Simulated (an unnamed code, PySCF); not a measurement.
# Timings for C6H4O: KT2, PBE0 and more

C6H4O (SMILES CC#CC#CC=O) has 11 atoms, and is taken here as neutral and with spin multiplicity 1. A TDDFT calculation at the PBE0/def2-SVPD level (175 basis functions) took 19 s in PySCF, on 1 thread of an Arm Neoverse V1.

Neighbour distances: C–O 1.21 Å, C–C 1.21 to 1.44 Å, C–H 1.09 to 1.11 Å. TDDFT calculations with polarisability, computed with PySCF 2.14.0 (with in-house routines). Settings: def2-SVPD (175 functions); density fitting. Hardware for each run: 1 thread of an Arm Neoverse V1.
- KT2 (1 singlet): 19 s; lowest singlet excitation 3.23 eV, HOMO–LUMO gap 3.13 eV
- CAM-B3LYP (1 singlet and 5 triplets; Tamm–Dancoff; continuum solvent, tetrahydrofuran): 17 s; lowest singlet excitation 3.65 eV, HOMO–LUMO gap 7.36 eV
- PBE0 (6 singlets and 2 triplets; also fields on a grid): 19 s; lowest singlet excitation 3.54 eV, HOMO–LUMO gap 5.16 eV

No ratio to KT2 is drawn for CAM-B3LYP or PBE0, since the runs differ in settings.

Neighbour distances: C–O 1.21 Å, C–C 1.21 to 1.44 Å, C–H 1.09 to 1.11 Å. Single point, run with the unnamed code. Settings: def2-SVP (118 functions); no search from other starts. r²SCAN-D4 result: energy −305.72509 hartree.

The r²SCAN-D4/def2-SVP run was launched with `dft run input.yaml --threads 2 --pin off --max-ram 4350MiB --events-out events.jsonl --progress --plain --runs-dir runs`.

Times are wall-clock times, each measured once on a shared host, where other jobs can slow it. Results belong to these settings; their convergence is not shown here.
